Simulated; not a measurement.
# In2Si46C48: results and run times by method

The system is a supercell of composition In2Si46C48. A run at the HSE06 level (96 atoms, 1×1×1 shifted k mesh) needed 37 s, on one NVIDIA H100 GPU and 4 threads of an AMD EPYC 7R13 (Zen 3).

Cell: 96 atoms, edges of 9.234, 10.663 and 10.076 Å, angles of 90°, 10.33 Å³ per atom. Single point with forces, populations and analysis of states, run with an electronic-structure code. Settings: plane waves to 420 eV with PAW; a 1×1×1 shifted k mesh; no spin polarisation; symmetry off. HSE06 took 37 s on one NVIDIA H100 GPU and 4 threads of an AMD EPYC 7R13 (Zen 3). Result: largest force 0.127 eV/Å.

At one k point in this cell, the results of HSE06 may be off.

Starting cell: 96 atoms, edges of 9.234, 10.663 and 10.076 Å, angles of 90°, 10.33 Å³ per atom. Its atoms' positions may differ from those above. Relaxation of the atoms, computed with an electronic-structure code. Further output: populations and fields on a grid. Settings: plane waves to 420 eV with PAW; a 1×1×1 shifted k mesh; no spin polarisation; symmetry off. PBEsol took 8.9 s on one NVIDIA H100 GPU and 4 threads of an AMD EPYC 7R13 (Zen 3). Result: gap 0.21 eV.

The HSE06 run was launched with `dft run in.yaml --threads 4 --pin off --max-ram 42750MiB --runs-dir r --events-out ev --progress --plain --backend cuda --devices 0, --max-vram 37GiB`.

Each time is the wall time of a single run on a host shared with other jobs, which makes it rough. Other jobs may have used the GPU too. The times of the program are those of a development build of December 2026. Gaps lie between the cell's highest filled and lowest empty level on the k mesh. The results hold for the settings shown, and need not be converged.
